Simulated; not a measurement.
CH6BNZn at 11 levels of theory: results, times and hardware

CH6BNZn has 10 atoms, and is taken here as neutral and with spin multiplicity 1. A run at the CCSD(T)/def2-TZVPP level (241 basis functions) finished in 1.9 min, on 4 threads of an Arm Neoverse V1. Every run below took under five minutes.

Neighbour distances include: Zn–N 1.82 Å, Zn–C 1.99 Å, Zn–B 2.48 Å, B–C 1.50 Å. Single points, computed with an electronic-structure code. Each one ran with 4 threads of an Arm Neoverse V1.

Method     Basis                       Energy (hartree)  Correlation energy (hartree)  HOMO–LUMO gap (eV)  Dipole (D)  Wall time  Notes
BLYP-D4    def2-TZVPP (241 functions)  −1900.79924       –                             3.88                –           2.0 s
revPBE-D4  def2-TZVPP (241 functions)  −1900.62063       –                             3.90                –           1.9 s
B97M-V     def2-TZVPP (241 functions)  −1900.40463       –                             4.33                –           8.5 s
r²SCAN-D4  def2-TZVPP (241 functions)  −1900.67209       –                             4.38                1.35        4.6 s      also forces
HSE06-D4   def2-TZVPP (241 functions)  −1900.35174       –                             5.24                –           3.0 s
LC-ωPBE    def2-TZVPP (241 functions)  −1900.45120       –                             10.97               –           2.4 s
PBE0-D4    def2-TZVPP (241 functions)  −1900.36127       –                             6.02                –           2.7 s
PBE-QIDH   def2-TZVPP (241 functions)  −1900.09407       –                             –                   –           4.9 s      12 frozen orbitals
MP2        def2-QZVPP (451 functions)  −1899.46900       −1.08724                      –                   –           18 s       12 frozen orbitals
RPA@PBE    def2-TZVPP (241 functions)  −1899.76143       −1.49385                      –                   –           5.5 s      12 frozen orbitals
CCSD(T)    def2-TZVPP (241 functions)  −1899.37026       −1.03634                      –                   –           1.9 min    12 frozen orbitals

On like hardware and at like settings, PBE-QIDH/def2-TZVPP took about 2.4 times as long as BLYP-D4/def2-TZVPP, RPA@PBE/def2-TZVPP about 2.7 times and CCSD(T)/def2-TZVPP about 57 times. No ratio to BLYP-D4/def2-TZVPP is drawn for r²SCAN-D4/def2-TZVPP or MP2/def2-QZVPP, since the runs differ in settings.

The CCSD(T)/def2-TZVPP run was launched with:
    dft run in.yaml --threads 4 --pin off --events-out ev --progress --plain --max-ram 10444MiB

Each time is the wall time of a single run on a host shared with other jobs, which makes it rough. The times of the program are those of a development build of December 2026. Unless noted, its times include a search for a lower state from other starts. The results hold for the settings shown, and need not be converged.
